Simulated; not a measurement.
# The cost of calculations on CH4AlLiO

CH4AlLiO (SMILES [Li][O][AlH][CH3]) has 8 atoms, and is taken here as neutral and with spin multiplicity 1. A run at the CCSD(T)/def2-TZVP level (137 basis functions) needed 22 s, on 1 thread of an Arm Neoverse V1. Every run below took under a minute.

Neighbour distances include: Al–O 1.69 Å, Al–C 1.98 Å, Li–O 1.64 Å, Al–H 1.61 Å. Single points, computed with an electronic-structure code. Hardware for each run: 1 thread of an Arm Neoverse V1.
- PBE0 (def2-TZVPD, 173 functions; also forces): 6.3 s; energy −365.56707 hartree, HOMO–LUMO gap 5.16 eV, dipole 6.60 D
- CCSD(T) (def2-TZVP, 137 functions; 7 frozen orbitals): 22 s; energy −365.15414 hartree, correlation energy −0.58238 hartree

No ratio is drawn from the two times, since the runs differ in settings.

Another geometry was used too. Neighbour distances include: Al–O 1.64 Å, Al–C 2.01 Å, Li–O 1.59 Å, Al–H 1.55 Å. Single point, computed with an electronic-structure code. Settings: def2-SVP (75 functions); no search from other starts. r²SCAN-D4 took 2.2 s on 1 thread of an Arm Neoverse V1. Result: energy −365.50895 hartree.

The CCSD(T)/def2-TZVP run was launched with `dft run input.yaml --threads 1 --pin off --max-ram 2610MiB --events-out events.jsonl --progress --plain --runs-dir runs`.

Each time is the wall time of a single run on a shared host, where other jobs can slow it. The times of the program are those of a development build of December 2026. Unless noted, its times include a search for a lower state from other starts. Results belong to these settings; their convergence is not shown here.
